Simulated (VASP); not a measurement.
# The cost of calculations on CuZn17S18

The system is a supercell of composition CuZn17S18 with a charge of −1 per cell. A run at the r²SCAN level (36 atoms, 3×3×1 k mesh) needed 13 min in VASP, on one NVIDIA H100 GPU and 4 MPI ranks on an AMD EPYC 7R13 (Zen 3).

Cell: 36 atoms, edges of 6.603, 6.603 and 18.690 Å, angles of 90°, 90° and 120°, 19.60 Å³ per atom. Single points with forces and stress, run with VASP 6.6.1. Settings: a 3×3×1 k mesh; no spin polarisation.
- PBE (plane waves to 520 eV with PAW (Cu, S, Zn)): 23 min with 1 MPI rank on an AMD EPYC 7R43 (Zen 3); largest force 0.014 eV/Å
- r²SCAN (plane waves to 580 eV with PAW (Cu, S, Zn); also field gradients): 13 min on one NVIDIA H100 GPU and 4 MPI ranks on an AMD EPYC 7R13 (Zen 3); largest force 0.100 eV/Å

No ratio is drawn from the two times, since the runs differ in hardware and settings. The time of r²SCAN includes a first step with PBE, which took 6.3 min. A busy host probably lengthened the run of PBE.

Each step of the r²SCAN run was launched with `mpirun -np 4 vasp_std > vasp.out`.

Each time is the wall time of a single run on a shared host, where other jobs can slow it. Other jobs may have used the GPU too. The results hold for the settings shown, and need not be converged.
